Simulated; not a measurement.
# Al47GeN48H: results and run times by method

The system is a supercell of composition Al47GeN48H. A run at the HSE06 level (97 atoms, 1×1×1 k mesh) needed 23 s, on one NVIDIA H100 GPU and 4 threads of an AMD EPYC 7R13 (Zen 3). Every run below took under a minute.

Cell: 97 atoms, edges of 9.341, 10.787 and 9.967 Å, angles of 90°, 10.35 Å³ per atom. Single points with forces, populations and analysis of states, computed with an electronic-structure code. Settings: no spin polarisation. Hardware for each run: one NVIDIA H100 GPU and 4 threads of an AMD EPYC 7R13 (Zen 3).

| Method | Basis | k mesh | Gap (eV) | Largest force (eV/Å) | Wall time | Notes |
| --- | --- | --- | --- | --- | --- | --- |
| PBE | PAW, 420 eV | 1×1×1 shifted | 3.53 | 0.157 | 3.7 s | symmetry off |
| r²SCAN | PAW, 500 eV | 1×1×1 shifted | 4.07 | 0.191 | 6.0 s | symmetry off |
| HSE06 | PAW, 420 eV | 1×1×1 | 4.28 | 0.186 | 23 s |  |

No ratio to PBE is drawn for r²SCAN or HSE06, since the runs differ in settings.

The HSE06 run was launched with `dft run in.yaml --threads 4 --pin off --max-ram 42750MiB --runs-dir r --events-out ev --progress --plain --backend cuda --devices 0, --max-vram 37GiB`.

Times are wall-clock times, each measured once on a host shared with other jobs, which makes it rough. Other jobs may have used the GPU too. The times of the program are those of a development build of December 2026. Gaps lie between the cell's highest filled and lowest empty level on the k mesh. Results belong to these settings; their convergence is not shown here.
